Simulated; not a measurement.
Timings for Li9N3: PBE, CCSD(T) and more

Li9N3 has 12 atoms, and is taken here as neutral and with spin multiplicity 1. A run at the CCSD(T)/def2-TZVP level (219 basis functions) needed 11 min, on 4 threads of an Arm Neoverse V2, building on an earlier run.

Neighbour distances: N–N 1.15 Å, Li–N 1.90 to 2.24 Å, Li–Li 2.51 to 3.10 Å. Single points, run with an electronic-structure code. Settings: def2-TZVP (219 functions); no search from other starts; started from an earlier run. Each run used 4 threads of an Arm Neoverse V2.

Method        Energy (hartree)  Correlation energy (hartree)  HOMO–LUMO gap (eV)  Dipole (D)  Wall time  Notes
PBE-D4        −231.72561        –                             0.20                2.38        3.3 s      also forces
r²SCAN-D4     −231.95874        –                             0.23                –           5.5 s
CAM-B3LYP-D4  −231.88307        –                             2.12                –           7.0 s
PBE0-D4       −231.72961        –                             0.95                –           7.5 s
B2PLYP        −231.90645        –                             –                   –           6.5 s      3 frozen orbitals
CCSD(T)       −231.60147        −1.12376                      –                   –           11 min     3 frozen orbitals

No ratio to PBE-D4 is drawn for the higher levels, since the runs differ in settings.

The CCSD(T) run was launched with:
    dft run in.yaml --threads 4 --pin off --events-out ev --progress --plain --max-ram 4787MiB

Times are wall-clock times, each measured once on a host shared with other jobs, which makes it rough. The times of the program are those of a development build of December 2026. The results hold for the settings shown, and need not be converged.
